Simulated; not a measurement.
# Timings for CH4FNOSi: LDA, CCSD(T) and more

CH4FNOSi (SMILES OC(F)=N[SiH3]) has 9 atoms, and is taken here as neutral and with spin multiplicity 1. A run at the CCSD(T)/def2-TZVPP level (222 basis functions) took 2.1 min, on 2 threads of an AMD EPYC 7B13 (Zen 3). Every run below took under five minutes.

Neighbour distances include: Si–N 1.73 Å, C–F 1.33 Å, C–O 1.33 Å, C–N 1.24 Å. Single points, computed with an electronic-structure code. Each run used 2 threads of an AMD EPYC 7B13 (Zen 3).

| Method | Basis | Energy (hartree) | Correlation energy (hartree) | HOMO–LUMO gap (eV) | Dipole (D) | Wall time | Notes |
| --- | --- | --- | --- | --- | --- | --- | --- |
| LDA | def2-TZVPP (222 functions) | −556.83192 | – | 5.75 | – | 1.5 s |  |
| revPBE-D4 | def2-TZVPP (222 functions) | −559.83862 | – | 5.91 | – | 2.2 s |  |
| B97M-V | def2-TZVPP (222 functions) | −559.82441 | – | 6.72 | – | 8.0 s |  |
| r²SCAN-D4 | def2-TZVPP (222 functions) | −559.81307 | – | 6.48 | 1.35 | 4.9 s | also forces |
| HSE06-D4 | def2-TZVPP (222 functions) | −559.54536 | – | 7.64 | – | 3.3 s |  |
| LC-ωPBE | def2-TZVPP (222 functions) | −559.71445 | – | 13.56 | – | 2.7 s |  |
| PBE0-D4 | def2-TZVPP (222 functions) | −559.56432 | – | 8.43 | – | 3.1 s |  |
| PBE-QIDH | def2-TZVPP (222 functions) | −559.43659 | – | – | – | 6.0 s | 9 frozen orbitals |
| MP2 | def2-QZVPP (418 functions) | −559.08780 | −1.03579 | – | – | 22 s | 9 frozen orbitals |
| RPA@PBE | def2-TZVPP (222 functions) | −559.48051 | −1.51773 | – | – | 5.0 s | 9 frozen orbitals |
| CCSD(T) | def2-TZVPP (222 functions) | −559.05184 | −1.02095 | – | – | 2.1 min | 9 frozen orbitals |

On like hardware and at like settings, PBE-QIDH/def2-TZVPP took about 4.1 times as long as LDA/def2-TZVPP, RPA@PBE/def2-TZVPP about 3.4 times and CCSD(T)/def2-TZVPP about 85 times. No ratio to LDA/def2-TZVPP is drawn for r²SCAN-D4/def2-TZVPP or MP2/def2-QZVPP, since the runs differ in settings.

The CCSD(T)/def2-TZVPP run was launched with `dft run in.yaml --threads 2 --pin off --events-out ev --progress --plain --max-ram 4352MiB`.

Times are wall-clock times, each measured once on a shared host, where other jobs can slow it. The program was a development build of December 2026, and later builds may differ in speed. Unless noted, its times include a search for a lower state from other starts. The results hold for the settings shown, and need not be converged.
